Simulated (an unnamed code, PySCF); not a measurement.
C4H9ClO2S: results and run times by method

C4H9ClO2S (SMILES CC(C)(C)S(=O)(=O)Cl) has 17 atoms, and is taken here as neutral and with spin multiplicity 1. A run at the CCSD(T)/def2-SVP level (165 basis functions) needed 80 s in the unnamed code, on 4 threads of an Arm Neoverse V1.

Neighbour distances include: S–Cl 2.16 Å, S–O 1.46 Å, C–S 1.87 Å, C–C 1.52 to 1.53 Å. Single points, run with the unnamed code. Each run used 4 threads of an Arm Neoverse V1.

Method   Basis                       Energy (hartree)  Correlation energy (hartree)  HOMO–LUMO gap (eV)  Dipole (D)  Wall time  Notes
PBE0     def2-SVPD (252 functions)   −1165.54195       –                             6.73                4.81        13 s       also forces
MP2      def2-TZVPP (396 functions)  −1165.15224       −1.57629                      –                   –           20 s       16 frozen orbitals
CCSD(T)  def2-SVP (165 functions)    −1164.21824       −1.35024                      –                   –           80 s       16 frozen orbitals

No ratio to PBE0/def2-SVPD is drawn for MP2/def2-TZVPP or CCSD(T)/def2-SVP, since the runs differ in settings.

Another geometry was used too. Neighbour distances include: S–Cl 2.12 Å, S–O 1.45 Å, C–S 1.84 Å, C–C 1.52 to 1.53 Å. NMR calculations, run with PySCF 2.14.0 (with in-house routines). Settings: pcSseg-1 (195 functions); density fitting. Hardware for each run: 1 thread of an Intel Xeon Platinum 8259CL (Cascade Lake).

Method   Mean C shielding (ppm)  Mean H shielding (ppm)  HOMO–LUMO gap (eV)
BLYP     133.1                   29.84                   4.63
LC-ωPBE  151.1                   29.90                   12.08

Another geometry was used too. Neighbour distances include: S–Cl 2.04 Å, S–O 1.43 Å, C–S 1.84 Å, C–C 1.51 to 1.52 Å. Single point, run with the unnamed code. Settings: def2-SVP (165 functions); no search from other starts. r²SCAN-D4 took 3.9 s on 4 threads of an Arm Neoverse V1. Result: energy −1165.91851 hartree.

The CCSD(T)/def2-SVP run was launched with:
    dft run input.yaml --threads 4 --pin off --max-ram 7830MiB --events-out events.jsonl --progress --plain --runs-dir runs

Each time is the wall time of a single run on a host shared with other jobs, which makes it rough. The times of the unnamed code are those of a development build of December 2026. Unless noted, its times include a search for a lower state from other starts. The results hold for the settings shown, and need not be converged.
